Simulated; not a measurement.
What PBE and r²SCAN cost for AsTe2

The system is a crystal of composition AsTe2. A run at the r²SCAN level (6 atoms, 8×8×4 k mesh) needed 97 s, on 1 thread of an Intel Xeon at 2.7 GHz. Every run below took under five minutes.

Cell: 6 atoms, space group C2/m, edges of 6.147, 6.147 and 9.313 Å, angles of 123.3°, 123.3° and 39.7°, 30.43 Å³ per atom. Single points with forces and stress, run with an electronic-structure code. Settings: an 8×8×4 k mesh; no spin polarisation. Each one ran with 1 thread of an Intel Xeon at 2.7 GHz.

Method  Basis        Gap (eV)  Pressure (GPa)  Largest force (eV/Å)  Wall time  Notes
PBE     PAW, 420 eV  none      0.0             0.003                 3.6 min    also bands on a path, DOS, Bader charges, populations and fields on a grid
r²SCAN  PAW, 500 eV  none      −0.7            0.300                 97 s

No cost ratio is given, since the runs differ in settings.

The r²SCAN run was launched with:
    dft run input.yaml --threads 1 --pin off --max-ram 2560MiB --backend cpu --events-out ev --progress --plain --runs-dir out

Times are wall-clock times, each measured once on a host shared with other jobs, which makes it rough. The program was a development build of December 2026, and later builds may differ in speed. Results belong to these settings; their convergence is not shown here.
